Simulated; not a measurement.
# How long does PBE0 take for CF6Sn?

CF6Sn has 8 atoms, and is taken here with a charge of −1 and with spin multiplicity 2. A run at the PBE0/def2-SVPD level (190 basis functions) needed 7.8 s, on 2 threads of an Intel Xeon Platinum 8488C (Sapphire Rapids). Every run below took under ten minutes.

Neighbour distances: Sn–F 1.89 Å, Sn–C 2.20 Å, C–F 1.33 Å. Single point with forces, computed with an electronic-structure code. Settings: ANO-RCC-VTZP (278 functions); unrestricted. r²SCAN50 took 6.4 min on 4 threads of an Arm Neoverse V2. Result: energy −6813.98725 hartree.

Another geometry was used too. Neighbour distances: Sn–F 1.91 Å, Sn–C 2.21 Å, C–F 1.32 Å. Single point, computed with an electronic-structure code. Settings: def2-SVPD (190 functions); unrestricted; no search from other starts; core potential. PBE0 took 7.8 s on 2 threads of an Intel Xeon Platinum 8488C (Sapphire Rapids). Result: energy −850.52575 hartree.

The PBE0/def2-SVPD run was launched with `dft run input.yaml --threads 2 --pin off --max-ram 5220MiB --events-out events.jsonl --progress --plain --runs-dir runs`.

Times are wall-clock times, each measured once on a host shared with other jobs, which makes it rough. The program was a development build of December 2026, and later builds may differ in speed. Unless noted, its times include a search for a lower state from other starts. Results belong to these settings; their convergence is not shown here.
